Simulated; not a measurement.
What PBEsol and HSE06 cost for Cs7BSn8I24

The system is a supercell of composition Cs7BSn8I24. A run at the HSE06 level (40 atoms, 1×1×1 shifted k mesh) needed 29 s, on one NVIDIA GB200 GPU and 8 threads of an Arm Neoverse V2. Every run below took under a minute.

Cell: 40 atoms, edges of 12.314 Å, angles of 90°, 46.69 Å³ per atom. Single point with forces, populations and analysis of states, run with an electronic-structure code. Settings: plane waves to 420 eV with PAW; a 1×1×1 shifted k mesh; no spin polarisation; symmetry off. HSE06 took 29 s on one NVIDIA GB200 GPU and 8 threads of an Arm Neoverse V2. Result: gap 2.56 eV, largest force 0.172 eV/Å.

Starting cell: 40 atoms, edges of 12.314 Å, angles of 90°, 46.69 Å³ per atom. Its atoms' positions may differ from those above. Relaxation of the atoms, run with an electronic-structure code. Further output: populations. Settings: plane waves to 420 eV with PAW; a 1×1×1 shifted k mesh; no spin polarisation; symmetry off. PBEsol took 21 s on one NVIDIA GB200 GPU and 8 threads of an Arm Neoverse V2. Result: gap 1.76 eV.

The HSE06 run was launched with:
    dft run in.yaml --threads 8 --pin off --max-ram 118750MiB --runs-dir r --events-out ev --progress --plain --backend cuda --devices 0, --max-vram 170GiB

Each time is the wall time of a single run on a shared host, where other jobs can slow it. Other jobs may have used the GPU too. The program was a development build of December 2026, and later builds may differ in speed. Gaps lie between the cell's highest filled and lowest empty level on the k mesh. The results hold for the settings shown, and need not be converged.
